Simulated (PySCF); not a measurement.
C6H6F4 at 2 levels of theory: results, times and hardware

C6H6F4 (SMILES FC1CCC1=CC(F)(F)F) has 16 atoms, and is taken here as neutral and with spin multiplicity 1. An NMR calculation at the PBE0/pcSseg-1 level (200 basis functions) finished in 27 s in PySCF, on 1 thread of an Arm Neoverse V2. Every run below took under a minute.

Neighbour distances: C–F 1.34 to 1.37 Å, C–C 1.32 to 1.54 Å, C–H 1.08 to 1.09 Å. NMR calculations, computed with PySCF 2.14.0 (with in-house routines). Settings: density fitting. Each one ran with 1 thread of an Arm Neoverse V2.

Method   Basis                     Mean C shielding (ppm)  Mean H shielding (ppm)  HOMO–LUMO gap (eV)  Wall time  Notes
PBE0     pcSseg-1 (200 functions)  92.9                    28.04                   7.12                27 s       also field gradients
ωB97X-D  IGLO-II (256 functions)   95.4                    28.70                   10.79               49 s

No cost ratio is given, since the runs differ in settings.

Each time is the wall time of a single run on a host shared with other jobs, which makes it rough. The results hold for the settings shown, and need not be converged.
